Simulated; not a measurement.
# RuO4: results and run times by method

RuO4 has 5 atoms, and is taken here with a charge of −1 and with spin multiplicity 2. A run at the RPA@PBE/def2-TZVPD level (200 basis functions) took 7.5 s, on 4 threads of an Arm Neoverse V2, building on an earlier run.

Neighbour distances: Ru–O 1.74 Å. Single points, computed with an electronic-structure code. Settings: unrestricted; no search from other starts. Hardware for each run: 4 threads of an Arm Neoverse V2.

| Method | Basis | Energy (hartree) | Correlation energy (hartree) | Wall time | Notes |
| --- | --- | --- | --- | --- | --- |
| PBE-D4 | def2-TZVPD (200 functions) | −395.79221 | – | 7.0 s | core potential; started from an earlier run; also forces |
| revPBE-D4 | def2-TZVPD (200 functions) | −396.04070 | – | 6.5 s | core potential; started from an earlier run |
| r²SCAN-D4 | def2-TZVPD (200 functions) | −395.93545 | – | 15 s | core potential; started from an earlier run |
| HF | STO-3G (47 functions) | −4692.94203 | – | 0.90 s |  |
| PBE0-D4 | def2-TZVPD (200 functions) | −395.64382 | – | 11 s | core potential; started from an earlier run |
| ωB97X-V | def2-TZVPD (200 functions) | −395.79447 | – | 33 s | core potential; started from an earlier run |
| PBE-QIDH | def2-TZVPD (200 functions) | −395.46900 | – | 16 s | 4 frozen orbitals; core potential; started from an earlier run |
| MP2 | def2-TZVPD (200 functions) | −395.02456 | −1.48401 | 12 s | 4 frozen orbitals; core potential; started from an earlier run |
| RPA@PBE | def2-TZVPD (200 functions) | −395.71150 | −2.32337 | 7.5 s | 4 frozen orbitals; core potential; started from an earlier run |

No ratio to PBE-D4/def2-TZVPD is drawn for the higher levels, since the runs differ in settings. The highest filled level lies above zero in at least one run, where the extra charge is then held only by the finite basis. ⟨S²⟩ of the unrestricted determinant reaches 2.55, against 0.75 for a pure spin state.

The RPA@PBE/def2-TZVPD run was launched with `dft run in.yaml --threads 4 --pin off --events-out ev --progress --plain --max-ram 4787MiB`.

Times are wall-clock times, each measured once on a host shared with other jobs, which makes it rough. The times of the program are those of a development build of December 2026. Results belong to these settings; their convergence is not shown here.
